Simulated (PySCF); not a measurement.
The cost of calculations on C9H9N4O2

C9H9N4O2 (SMILES C=C1C(C)=Nc2c([n-]c(=O)[nH]c2=O)N1C) has 24 atoms, and is taken here with a charge of −1 and with spin multiplicity 1. An NMR calculation at the B3LYP/pcSseg-1 level (300 basis functions) took 2.0 min in PySCF, on 1 thread of an Intel Xeon Platinum 8259CL (Cascade Lake).

Neighbour distances include: C–O 1.22 to 1.23 Å, C–N 1.29 to 1.44 Å, C–C 1.35 to 1.50 Å, N–H 1.01 Å. NMR calculations, run with PySCF 2.14.0 (with in-house routines). Settings: pcSseg-1 (300 functions); density fitting. Each run used 1 thread of an Intel Xeon Platinum 8259CL (Cascade Lake).

Method  Mean C shielding (ppm)  Mean H shielding (ppm)  HOMO–LUMO gap (eV)  Wall time
PBE     74.4                    28.44                   2.66                3.2 min
B3LYP   70.4                    28.62                   3.98                2.0 min
PBE0    76.2                    28.47                   4.32                2.0 min

On like hardware and at like settings, PBE0 took about 0.61 times as long as PBE. A ratio under one can come from fewer iterations or a quieter host.

Times are wall-clock times, each measured once on a shared host, where other jobs can slow it. Results belong to these settings; their convergence is not shown here.
